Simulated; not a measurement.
# How long does B3LYP take for C7H6O5SW?

C7H6O5SW (SMILES C[S+](C)[W-6]([C]#[O+])([C]#[O+])([C]#[O+])([C]#[O+])[C]#[O+]) has 20 atoms, and is taken here as neutral and with spin multiplicity 3, which need not be its ground state. A run at the B3LYP-D4/def2-TZVP level (485 basis functions) finished in 9.5 s, on one NVIDIA H100 GPU and 10 threads of an AMD EPYC 7R13 (Zen 3). Every run below took under five minutes.

Neighbour distances include: W–S 2.45 Å, W–C 1.92 to 1.97 Å, C–S 1.73 Å, C–O 1.09 to 1.10 Å. The geometry need not be a minimum. Single point with forces, run with an electronic-structure code. Settings: def2-TZVP (485 functions); unrestricted; density fitting; core potential. B3LYP-D4 took 9.5 s on one NVIDIA H100 GPU and 10 threads of an AMD EPYC 7R13 (Zen 3). Result: energy −1112.09961 hartree, dipole 4.42 D.

Neighbour distances at the start include: W–S 2.60 Å, W–C 2.01 to 2.07 Å, C–S 1.82 Å, C–O 1.16 to 1.17 Å. Geometry optimisation, run with an electronic-structure code. Settings: def2-SVP (248 functions); unrestricted; no search from other starts; core potential. PBE-D4 took 2.2 min on 4 threads of an Arm Neoverse V2. Result: energy −1110.41529 hartree, dipole 3.70 D.

The B3LYP-D4/def2-TZVP run was launched with `dft run in.yaml --threads 10 --pin off --events-out ev --progress --plain --max-ram 110592MiB --backend cuda --devices 0, --max-vram 75GiB`.

Times are wall-clock times, each measured once on a shared host, where other jobs can slow it. The times of the program are those of a development build of December 2026. Unless noted, its times include a search for a lower state from other starts. The results hold for the settings shown, and need not be converged.
